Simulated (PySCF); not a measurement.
The cost of calculations on C5H8FSi

C5H8FSi (SMILES C#CC[Si+](C)CF) has 15 atoms, and is taken here with a charge of +1 and with spin multiplicity 1. An NMR calculation at the PBE0/pcSseg-1 level (166 basis functions) needed 24 s in PySCF, on 1 thread of an Intel Xeon Platinum 8488C (Sapphire Rapids). Every run below took under a minute.

Neighbour distances: Si–C 1.88 to 1.92 Å, C–F 1.37 Å, C–C 1.20 to 1.45 Å, C–H 1.05 to 1.10 Å. NMR calculations, run with PySCF 2.14.0 (with in-house routines). Settings: pcSseg-1 (166 functions); density fitting. Hardware for each run: 1 thread of an Intel Xeon Platinum 8488C (Sapphire Rapids).

Method    Mean C shielding (ppm)  Mean H shielding (ppm)  HOMO–LUMO gap (eV)  Wall time  Notes
PBE0      127.8                   27.80                   3.78                24 s       also field gradients and a triplet excitation
mPW1PW91  127.2                   27.86                   3.78                19 s

No cost ratio is given, since the runs differ in settings.

Each time is the wall time of a single run on a host shared with other jobs, which makes it rough. The results hold for the settings shown, and need not be converged.
